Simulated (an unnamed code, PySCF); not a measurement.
# WHO4: results and run times by method

WHO4 has 6 atoms, and is taken here with a charge of −1 and with spin multiplicity 1. A run at the CCSD(T)/def2-SVPD level (135 basis functions) took 27 s in the unnamed code, on 4 threads of an Arm Neoverse V1, building on an earlier run.

Neighbour distances: W–O 1.76 to 1.96 Å, O–H 0.96 Å. Single points, computed with the unnamed code. Settings: no search from other starts; core potential; started from an earlier run. Each run used 4 threads of an Arm Neoverse V1.

| Method | Basis | Energy (hartree) | Correlation energy (hartree) | HOMO–LUMO gap (eV) | Wall time | Notes |
| --- | --- | --- | --- | --- | --- | --- |
| BLYP-D4 | def2-TZVPD (212 functions) | −369.02284 | – | 3.98 | 2.2 s |  |
| PBE-D4 | def2-TZVPD (212 functions) | −368.79179 | – | 4.10 | 1.9 s |  |
| r²SCAN-D4 | def2-TZVPD (212 functions) | −368.93562 | – | 4.95 | 3.5 s |  |
| HSE06-D4 | def2-TZVPD (212 functions) | −368.68004 | – | 5.51 | 2.6 s |  |
| PBE0-D4 | def2-TZVPD (212 functions) | −368.69349 | – | 6.21 | 2.5 s |  |
| ωB97X-V | def2-TZVPD (212 functions) | −368.87420 | – | 9.80 | 7.5 s |  |
| PBE-QIDH | def2-TZVPD (212 functions) | −368.53033 | – | – | 5.5 s | 4 frozen orbitals |
| MP2 | def2-TZVPD (212 functions) | −368.20916 | −1.44321 | – | 2.5 s | 4 frozen orbitals |
| RPA@PBE | def2-TZVPD (212 functions) | −368.68829 | −2.01738 | – | 4.9 s | 4 frozen orbitals |
| CCSD(T) | def2-SVPD (135 functions) | −367.59783 | −1.21574 | – | 27 s | 4 frozen orbitals |

No ratio to PBE-D4/def2-TZVPD is drawn for the higher levels, because of different settings or a start from an earlier run.

Another geometry was used too. Neighbour distances: W–O 1.76 to 1.96 Å, O–H 0.97 Å. Single points with forces, computed with PySCF 2.14.0. Settings: W def2-SVP with ECP60, O def2-SVP, H def2-SVP (93 functions); density fitting; started from an earlier run. Hardware for each run: 2 threads of an Arm Neoverse V2.

| Method | Energy (hartree) | HOMO–LUMO gap (eV) |
| --- | --- | --- |
| BP86 | −368.76958 | 4.82 |
| M06-L | −368.62784 | 5.40 |
| HF | −366.34542 | 13.60 |
| TPSSh | −368.61308 | 5.87 |

No ratio to BP86 is drawn for M06-L or TPSSh, because of a start from an earlier run.

The CCSD(T)/def2-SVPD run was launched with `dft run in.yaml --threads 4 --pin off --events-out ev --progress --plain --max-ram 3916MiB`.

Times are wall-clock times, each measured once on a host shared with other jobs, which makes it rough. The unnamed code was a development build of December 2026, and later builds may differ in speed. The results hold for the settings shown, and need not be converged.
